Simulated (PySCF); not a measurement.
What BP86 and B3LYP cost for NdH2O

NdH2O has 4 atoms, and is taken here with a charge of +3 and with spin multiplicity 1. A run at the B3LYP level (57 basis functions) finished in 1.8 s in PySCF, on 2 threads of an Arm Neoverse V1, building on an earlier run.

Neighbour distances: Nd–O 2.25 Å, O–H 1.01 Å. Single points with forces, run with PySCF 2.14.0. Settings: Nd lcecp-1-SVP with ECP49, O def2-SVP, H def2-SVP (57 functions); density fitting; 3 f electrons in the core, outside the multiplicity; started from an earlier run. Hardware for each run: 2 threads of an Arm Neoverse V1.

Method  Energy (hartree)  HOMO–LUMO gap (eV)  Wall time
BP86    −109.02794        4.74                1.7 s
r²SCAN  −108.95505        5.53                2.5 s
HF      −108.25320        15.37               0.80 s
B3LYP   −108.98509        6.54                1.8 s

No ratio to BP86 is drawn for r²SCAN or B3LYP, because of a start from an earlier run.

The B3LYP run was launched with:
    OMP_NUM_THREADS=2 python run.py

Times are wall-clock times, each measured once on a host shared with other jobs, which makes it rough. Results belong to these settings; their convergence is not shown here.
